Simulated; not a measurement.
# What HF and r²SCAN cost for C2H6BBe

C2H6BBe has 10 atoms, and is taken here as neutral and with spin multiplicity 2. A run at the r²SCAN-D4/def2-SVP level (81 basis functions) finished in 5.1 s, on 1 thread of an Arm Neoverse V1. Every run below took under ten seconds.

Neighbour distances: C–C 1.51 Å, B–C 1.42 Å, Be–B 1.66 Å, C–H 1.09 Å. No bond of normal length joins C2H4BBe, H and H, which come within 0.79 Å. Single points, run with an electronic-structure code. Settings: unrestricted. Each run used 1 thread of an Arm Neoverse V1.

| Method | Basis | Energy (hartree) | Wall time | Notes |
| --- | --- | --- | --- | --- |
| r²SCAN-D4 | def2-SVP (81 functions) | −119.05180 | 5.1 s | no search from other starts |
| HF | STO-3G (26 functions) | −116.90347 | 0.50 s |  |

No cost ratio is given, since the runs differ in settings. ⟨S²⟩ of the unrestricted determinant reaches 1.19, against 0.75 for a pure spin state.

The r²SCAN-D4/def2-SVP run was launched with `dft run input.yaml --threads 1 --pin off --max-ram 2610MiB --events-out events.jsonl --progress --plain --runs-dir runs`.

Each time is the wall time of a single run on a shared host, where other jobs can slow it. The times of the program are those of a development build of December 2026. Unless noted, its times include a search for a lower state from other starts. Results belong to these settings; their convergence is not shown here.
